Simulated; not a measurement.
# C2H8NO2Y: results and run times by method

C2H8NO2Y has 14 atoms, and is taken here as neutral and with spin multiplicity 1. A run at the r²SCAN-D4/def2-SVP level (141 basis functions) took 3.6 s, on 2 threads of an Arm Neoverse V2.

Neighbour distances include: Y–O 1.95 to 1.96 Å, Y–N 2.13 Å, Y–C 2.85 to 2.93 Å, C–O 1.40 Å. Single points, run with an electronic-structure code. Hardware for each run: 2 threads of an Arm Neoverse V2.
- r²SCAN-D4 (def2-SVP, 141 functions; no search from other starts; core potential): 3.6 s; energy −324.28506 hartree, HOMO–LUMO gap 3.42 eV
- HF (STO-3G, 60 functions): 0.52 s; energy −3578.47709 hartree

No ratio is drawn from the two times, since the runs differ in settings.

The r²SCAN-D4/def2-SVP run was launched with `dft run input.yaml --threads 2 --pin off --max-ram 6090MiB --events-out events.jsonl --progress --plain --runs-dir runs`.

Each time is the wall time of a single run on a shared host, where other jobs can slow it. The program was a development build of December 2026, and later builds may differ in speed. Unless noted, its times include a search for a lower state from other starts. The results hold for the settings shown, and need not be converged.
